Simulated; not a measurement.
C4H3BF4 at 2 levels of theory: results, times and hardware

C4H3BF4 (SMILES FB(F)CC#CC(F)F) has 12 atoms, and is taken here as neutral and with spin multiplicity 1. A run at the r²SCAN-D4/def2-SVP level (141 basis functions) needed 1.6 s, on 4 threads of an Arm Neoverse V1. Every run below took under ten seconds.

Neighbour distances include: C–F 1.36 Å, B–F 1.31 to 1.32 Å, C–C 1.20 to 1.45 Å, B–C 1.59 Å. Single points, run with an electronic-structure code. Each one ran with 4 threads of an Arm Neoverse V1.

Method     Basis                     Energy (hartree)  Wall time  Notes
r²SCAN-D4  def2-SVP (141 functions)  −577.79385        1.6 s      no search from other starts
HF         STO-3G (48 functions)     −567.94082        0.20 s

No ratio is drawn from the two times, since the runs differ in settings.

The r²SCAN-D4/def2-SVP run was launched with:
    dft run input.yaml --threads 4 --pin off --max-ram 7830MiB --events-out events.jsonl --progress --plain --runs-dir runs

Times are wall-clock times, each measured once on a shared host, where other jobs can slow it. The program was a development build of December 2026, and later builds may differ in speed. Unless noted, its times include a search for a lower state from other starts. Results belong to these settings; their convergence is not shown here.
